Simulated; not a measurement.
# The cost of calculations on CH6N2OSi

CH6N2OSi (SMILES N=C(N)[SiH2]O) has 11 atoms, and is taken here as neutral and with spin multiplicity 1. A run at the CCSD(T)/def2-TZVPP level (250 basis functions) took 2.5 min, on 4 threads of an Arm Neoverse V2. Every run below took under five minutes.

Neighbour distances include: Si–O 1.66 Å, Si–C 1.88 Å, C–N 1.28 to 1.36 Å, Si–H 1.48 to 1.49 Å. Single points, computed with an electronic-structure code. Hardware for each run: 4 threads of an Arm Neoverse V2.

| Method | Basis | Energy (hartree) | Correlation energy (hartree) | HOMO–LUMO gap (eV) | Dipole (D) | Wall time | Notes |
| --- | --- | --- | --- | --- | --- | --- | --- |
| LDA | def2-TZVPP (250 functions) | −513.11644 | – | 4.93 | – | 1.4 s |  |
| BLYP-D4 | def2-TZVPP (250 functions) | −516.03561 | – | 4.92 | – | 2.1 s |  |
| B97M-V | def2-TZVPP (250 functions) | −515.96477 | – | 5.46 | – | 7.0 s |  |
| r²SCAN-D4 | def2-TZVPP (250 functions) | −515.93706 | – | 5.43 | 3.11 | 4.2 s | also forces |
| HSE06-D4 | def2-TZVPP (250 functions) | −515.69220 | – | 6.36 | – | 2.9 s |  |
| PBE0-D4 | def2-TZVPP (250 functions) | −515.71046 | – | 7.14 | – | 2.5 s |  |
| r²SCANh-D4 | def2-TZVPP (250 functions) | −515.92179 | – | 6.27 | – | 4.8 s |  |
| B2PLYP | def2-TZVPP (250 functions) | −515.79418 | – | – | – | 5.5 s | 9 frozen orbitals |
| MP2 | def2-QZVPP (478 functions) | −515.22922 | −1.00553 | – | – | 23 s | 9 frozen orbitals |
| RPA@PBE | def2-TZVPP (250 functions) | −515.64449 | −1.50308 | – | – | 6.0 s | 9 frozen orbitals |
| CCSD(T) | def2-TZVPP (250 functions) | −515.21007 | −1.00640 | – | – | 2.5 min | 9 frozen orbitals |

With matching settings and hardware, B2PLYP/def2-TZVPP took about 4.1 times as long as LDA/def2-TZVPP, RPA@PBE/def2-TZVPP about 4.4 times and CCSD(T)/def2-TZVPP about 110 times. No ratio to LDA/def2-TZVPP is drawn for r²SCAN-D4/def2-TZVPP or MP2/def2-QZVPP, since the runs differ in settings.

The CCSD(T)/def2-TZVPP run was launched with `dft run in.yaml --threads 4 --pin off --events-out ev --progress --plain --max-ram 10444MiB`.

Times are wall-clock times, each measured once on a host shared with other jobs, which makes it rough. The times of the program are those of a development build of December 2026. Unless noted, its times include a search for a lower state from other starts. Results belong to these settings; their convergence is not shown here.
